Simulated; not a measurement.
# C7H10O at 3 levels of theory: results, times and hardware

C7H10O (SMILES CC1=C(C)C(=O)CC1) has 18 atoms, and is taken here as neutral and with spin multiplicity 1. A run at the CCSD(T)/def2-SVP level (162 basis functions) needed 2.5 min, on 2 threads of an Arm Neoverse V1.

Neighbour distances: C–O 1.22 Å, C–C 1.37 to 1.54 Å, C–H 1.11 Å. Single points, run with an electronic-structure code. Each run used 2 threads of an Arm Neoverse V1.
- MP2 (def2-TZVPP, 388 functions; 8 frozen orbitals): 38 s; energy −347.27343 hartree, correlation energy −1.38299 hartree
- CCSD(T) (def2-SVP, 162 functions; 8 frozen orbitals): 2.5 min; energy −346.75004 hartree, correlation energy −1.24359 hartree

No ratio is drawn from the two times, since the runs differ in settings.

Another geometry was used too. Neighbour distances: C–O 1.21 Å, C–C 1.34 to 1.53 Å, C–H 1.09 Å. Single point, run with an electronic-structure code. Settings: def2-SVP (162 functions); no search from other starts. r²SCAN-D4 took 4.8 s on 2 threads of an Arm Neoverse V1. Result: energy −347.53491 hartree, HOMO–LUMO gap 3.79 eV.

The CCSD(T)/def2-SVP run was launched with `dft run input.yaml --threads 2 --pin off --max-ram 5220MiB --events-out events.jsonl --progress --plain --runs-dir runs`.

Times are wall-clock times, each measured once on a host shared with other jobs, which makes it rough. The times of the program are those of a development build of December 2026. Unless noted, its times include a search for a lower state from other starts. The results hold for the settings shown, and need not be converged.
